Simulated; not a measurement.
# MgAlH2O: results and run times by method

MgAlH2O has 5 atoms, and is taken here with a charge of −1 and with spin multiplicity 1. A run at the CCSD(T)/def2-TZVPPD level (157 basis functions) took 36 s, on 2 threads of an Arm Neoverse V1. Every run below took under a minute.

Neighbour distances: Mg–Al 2.82 Å, Mg–O 1.76 Å, Al–H 1.65 to 1.80 Å, Mg–H 1.91 Å. Single points, computed with an electronic-structure code. Settings: def2-TZVPPD (157 functions). Hardware for each run: 2 threads of an Arm Neoverse V1.

| Method | Energy (hartree) | Correlation energy (hartree) | HOMO–LUMO gap (eV) | Wall time | Notes |
| --- | --- | --- | --- | --- | --- |
| PBE-D4 | −518.61736 | – | – | 3.1 s |  |
| r²SCAN-D4 | −518.85459 | – | – | 6.0 s |  |
| B3LYP-D4 | −519.00231 | – | – | 2.7 s |  |
| PBE0-D4 | −518.63863 | – | 2.11 | 2.4 s |  |
| ωB97M-V | −518.88601 | – | – | 9.5 s |  |
| CCSD(T) | −518.12478 | −0.61243 | – | 36 s | 7 frozen orbitals |

On like hardware and at like settings, r²SCAN-D4 took about 2.0 times as long as PBE-D4, ωB97M-V about 3.1 times and CCSD(T) about 12 times.

The CCSD(T) run was launched with `dft run in.yaml --threads 2 --pin off --events-out ev --progress --plain --max-ram 4352MiB`.

Each time is the wall time of a single run on a host shared with other jobs, which makes it rough. The program was a development build of December 2026, and later builds may differ in speed. Unless noted, its times include a search for a lower state from other starts. The results hold for the settings shown, and need not be converged.
